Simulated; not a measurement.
# Na6Sb at 3 levels of theory: results, times and hardware

Na6Sb has 7 atoms, and is taken here with a charge of +1 and with spin multiplicity 3, which need not be its ground state. A run at the PBE0-D4/def2-TZVP level (242 basis functions) needed 17 s, on 4 threads of an Intel Xeon 6975P-C (Granite Rapids). Every run below took under a minute.

Neighbour distances: Na–Sb 3.01 to 3.06 Å, Na–Na 3.39 to 3.52 Å. Single points, run with an electronic-structure code. Settings: def2-TZVP (242 functions); unrestricted; no search from other starts; core potential. Each one ran with 4 threads of an Intel Xeon 6975P-C (Granite Rapids).
- LDA (started from an earlier run): 4.3 s; energy −1208.54244 hartree
- PBE-D4 (started from an earlier run): 9.0 s; energy −1213.28206 hartree
- PBE0-D4: 17 s; energy −1213.38012 hartree

No ratio to PBE-D4 is drawn for PBE0-D4, since the runs differ in settings.

The PBE0-D4 run was launched with `dft run in.yaml --threads 4 --pin off --events-out ev --progress --plain --max-ram 8704MiB`.

Times are wall-clock times, each measured once on a shared host, where other jobs can slow it. The program was a development build of December 2026, and later builds may differ in speed. Results belong to these settings; their convergence is not shown here.
